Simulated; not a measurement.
# The cost of calculations on SnSi2H2

SnSi2H2 (SMILES [SiH]#[Si][SnH]) has 5 atoms, and is taken here as neutral and with spin multiplicity 3, which need not be its ground state. A run at the r²SCAN-D4/def2-SVP level (72 basis functions) finished in 7.8 s, on 1 thread of an Intel Xeon at 2.5 GHz (Skylake/Cascade Lake). Every run below took under a minute.

Neighbour distances: Sn–Si 2.51 Å, Si–Si 2.22 Å, Sn–H 1.86 Å, Si–H 1.51 Å. Single points, run with an electronic-structure code. Settings: unrestricted. Each one ran with 1 thread of an Intel Xeon at 2.5 GHz (Skylake/Cascade Lake).

| Method | Basis | Energy (hartree) | Wall time | Notes |
| --- | --- | --- | --- | --- |
| r²SCAN-D4 | def2-SVP (72 functions) | −794.20857 | 7.8 s | no search from other starts; core potential |
| HF | STO-3G (47 functions) | −6535.47185 | 11 s |  |

No ratio is drawn from the two times, since the runs differ in settings. ⟨S²⟩ of the unrestricted determinant reaches 2.50, against 2.00 for a pure spin state.

The r²SCAN-D4/def2-SVP run was launched with `dft run input.yaml --threads 1 --pin off --max-ram 2610MiB --events-out events.jsonl --progress --plain --runs-dir runs`.

Each time is the wall time of a single run on a host shared with other jobs, which makes it rough. The times of the program are those of a development build of December 2026. Unless noted, its times include a search for a lower state from other starts. The results hold for the settings shown, and need not be converged.
